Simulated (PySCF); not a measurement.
# Timings for C4H4N2O: PBE, PBE0 and more

C4H4N2O (SMILES [H]N=Cc1ccon1) has 11 atoms, and is taken here as neutral and with spin multiplicity 1. An NMR calculation at the PBE0/pcSseg-1 level (139 basis functions) took 13 s in PySCF, on 1 thread of an Arm Neoverse V2. Every run below took under a minute.

Neighbour distances include: N–O 1.34 Å, C–O 1.34 Å, C–N 1.26 to 1.31 Å, C–C 1.36 to 1.46 Å. NMR calculations, run with PySCF 2.14.0 (with in-house routines). Settings: density fitting.
- PBE (def2-SVP, 118 functions; also field gradients, a triplet excitation and fields on a grid): 18 s on 1 thread of an AMD EPYC 7B13 (Zen 3); mean C shielding 53.9 ppm, mean H shielding 22.75 ppm, HOMO–LUMO gap 3.52 eV
- B97-2 (6-311G**, 150 functions): 10 s on 1 thread of an AMD EPYC 7B13 (Zen 3); mean C shielding 44.5 ppm, mean H shielding 23.11 ppm, HOMO–LUMO gap 5.86 eV
- PBE0 (pcSseg-1, 139 functions; also field gradients): 13 s on 1 thread of an Arm Neoverse V2; mean C shielding 36.8 ppm, mean H shielding 22.56 ppm, HOMO–LUMO gap 6.18 eV

No ratio to PBE/def2-SVP is drawn for B97-2/6-311G** or PBE0/pcSseg-1, since the runs differ in hardware or settings.

Times are wall-clock times, each measured once on a shared host, where other jobs can slow it. The results hold for the settings shown, and need not be converged.
